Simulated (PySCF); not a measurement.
# C7H14GeO at 2 levels of theory: results, times and hardware

C7H14GeO (SMILES CC1CC2(C1)CC2[O][GeH3]) has 23 atoms, and is taken here as neutral and with spin multiplicity 1. An NMR calculation at the PBE0/pcSseg-1 level (247 basis functions) took 71 s in PySCF, on 1 thread of an Arm Neoverse V2. Every run below took under five minutes.

Neighbour distances include: Ge–O 1.79 Å, C–O 1.38 Å, C–C 1.49 to 1.55 Å, Ge–H 1.53 to 1.54 Å. NMR calculations, run with PySCF 2.14.0 (with in-house routines). Settings: pcSseg-1 (247 functions); density fitting. Hardware for each run: 1 thread of an Arm Neoverse V2.
- KT2: 78 s; mean C shielding 148.6 ppm, mean H shielding 28.84 ppm, HOMO–LUMO gap 5.00 eV
- PBE0 (also field gradients): 71 s; mean C shielding 151.9 ppm, mean H shielding 29.03 ppm, HOMO–LUMO gap 7.31 eV

No ratio is drawn from the two times, since the runs differ in settings.

Times are wall-clock times, each measured once on a shared host, where other jobs can slow it. The results hold for the settings shown, and need not be converged.
